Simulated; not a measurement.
# BGe2H: results and run times by method

BGe2H has 4 atoms, and is taken here as neutral and with spin multiplicity 1. A run at the CCSDT(Q)/cc-pVTZ level (130 basis functions) needed 35 s, on one NVIDIA H100 GPU and 2 threads of an AMD EPYC 7R13 (Zen 3). Every run below took under five minutes.

Neighbour distances: B–Ge 1.93 Å, B–H 1.20 Å. Single points, run with an electronic-structure code.

| Method | Basis | Energy (hartree) | Correlation energy (hartree) | Wall time | Hardware | Notes |
| --- | --- | --- | --- | --- | --- | --- |
| PBE | cc-pVDZ (73 functions) | −4178.64871 | – | 24 s | 1 thread, Arm Neoverse V1 | unrestricted |
| r²SCAN | cc-pVDZ (73 functions) | −4179.26595 | – | 84 s | 1 thread, Arm Neoverse V1 | unrestricted |
| HF | cc-pVDZ (73 functions) | −4175.85112 | – | 24 s | 1 thread, Arm Neoverse V1 | unrestricted |
| HSE06 | cc-pVDZ (73 functions) | −4178.74901 | – | 23 s | 1 thread, Arm Neoverse V1 | unrestricted |
| PBE0 | cc-pVDZ (73 functions) | −4178.74893 | – | 12 s | 1 thread, Arm Neoverse V1 | unrestricted |
| ωB97M-V | cc-pVDZ (73 functions) | −4179.06560 | – | 43 s | 1 thread, Arm Neoverse V1 | unrestricted |
| PBE-QIDH | cc-pVDZ (73 functions) | −4177.94770 | – | 36 s | 1 thread, Arm Neoverse V1 | 29 frozen orbitals; unrestricted |
| MP2 | cc-pVDZ (73 functions) | −4176.04985 | −0.19872 | 25 s | 1 thread, Arm Neoverse V1 | 29 frozen orbitals; unrestricted |
| RPA@PBE | cc-pVDZ (73 functions) | −4176.22768 | −0.43995 | 31 s | 1 thread, Arm Neoverse V1 | 29 frozen orbitals; unrestricted |
| SC-NEVPT2(8,8) | cc-pVDZ (73 functions) | −4176.08299 | – | 28 s | 1 thread, Arm Neoverse V1 | frozen core |
| CCSD(T) | cc-pVDZ (73 functions) | −4176.12231 | −0.28390 | 4.6 s | 1 thread, Arm Neoverse V1 | 29 frozen orbitals |
| CCSD(T) | cc-pVTZ (130 functions) | −4176.31527 | −0.33092 | 11 s | 1 thread, AMD EPYC 7R13 (Zen 3) | 29 frozen orbitals |
| CCSDT(Q) | cc-pVDZ (73 functions) | −4176.12665 | −0.28823 | 24 s | 1 thread, Arm Neoverse V1 | 29 frozen orbitals |
| CCSDT(Q) | cc-pVTZ (130 functions) | −4176.31978 | −0.33543 | 35 s | 1 × NVIDIA H100 + 2 threads, AMD EPYC 7R13 (Zen 3) | 29 frozen orbitals |

At the same numerical settings on the same kind of machine, CCSD(T)/cc-pVDZ took about 0.16 times as long as SC-NEVPT2(8,8)/cc-pVDZ, and CCSDT(Q)/cc-pVDZ about 0.86 times. A ratio under one can come from fewer iterations or a quieter host. No ratio to SC-NEVPT2(8,8)/cc-pVDZ is drawn for CCSD(T)/cc-pVTZ or CCSDT(Q)/cc-pVTZ, since the runs differ in hardware and settings. ⟨S²⟩ of the unrestricted determinant reaches 1.17, against 0.00 for a pure spin state. CCSDT(Q)/cc-pVTZ lies 4.51 millihartree below CCSD(T)/cc-pVTZ.

The CCSDT(Q)/cc-pVTZ run was launched with `dft run in.yaml --threads 2 --pin off --events-out ev --progress --plain --max-ram 24576MiB --backend cuda --devices 0, --max-vram 18GiB`.

Times are wall-clock times, each measured once on a host shared with other jobs, which makes it rough. Other jobs may have used the GPU too. The program was a development build of December 2026, and later builds may differ in speed. Unless noted, its times include a search for a lower state from other starts. The results hold for the settings shown, and need not be converged.
